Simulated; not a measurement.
# Timings for C3H12AsIn: PBE, CCSD(T) and more

C3H12AsIn has 17 atoms, and is taken here as neutral and with spin multiplicity 1. A run at the CCSD(T)/def2-TZVP level (247 basis functions) needed 4.8 min, on 8 threads of an Arm Neoverse V2. Every run below took under five minutes.

Neighbour distances: In–As 3.00 Å, In–C 2.18 Å, As–H 1.52 Å, C–H 1.10 Å. Single points, computed with an electronic-structure code. Settings: core potential. Hardware for each run: 8 threads of an Arm Neoverse V2.

| Method | Basis | Energy (hartree) | Dipole (D) | Wall time | Notes |
| --- | --- | --- | --- | --- | --- |
| LDA | def2-TZVPP | −2542.76674 | 2.50 | 2.0 s | also forces |
| PBE-D4 | def2-TZVPP | −2547.05991 | 2.40 | 2.9 s | also forces |
| B97M-V | def2-TZVPP | −2547.16259 | 2.45 | 12 s | also forces |
| r²SCAN-D4 | def2-TZVPP | −2547.55548 | 2.51 | 5.6 s | also forces |
| B3LYP-D4 | def2-TZVPP | −2547.71685 | 2.39 | 6.6 s | also forces |
| PBE0-D4 | def2-TZVPP | −2547.15202 | 2.52 | 6.1 s | also forces |
| ωB97M-V | def2-TZVPP | −2547.29625 | 2.46 | 14 s | also forces |
| B2PLYP | def2-TZVPP | −2546.85705 | – | 7.8 s |  |
| MP2 | def2-TZVPP | −2545.15169 | – | 5.6 s |  |
| CCSD(T) | def2-TZVP (247 functions) | −2545.20883 | – | 4.8 min |  |

At the same numerical settings on the same kind of machine, r²SCAN-D4/def2-TZVPP took about 1.9 times as long as PBE-D4/def2-TZVPP, and ωB97M-V/def2-TZVPP about 4.8 times. No ratio to PBE-D4/def2-TZVPP is drawn for B2PLYP/def2-TZVPP, MP2/def2-TZVPP or CCSD(T)/def2-TZVP, since the runs differ in settings.

The CCSD(T)/def2-TZVP run was launched with `dft run input.yaml --threads 8 --pin off --max-ram 18432MiB --backend cpu --events-out ev --progress --plain --runs-dir out`.

Times are wall-clock times, each measured once on a shared host, where other jobs can slow it. The program was a development build of December 2026, and later builds may differ in speed. Unless noted, its times include a search for a lower state from other starts. Results belong to these settings; their convergence is not shown here.
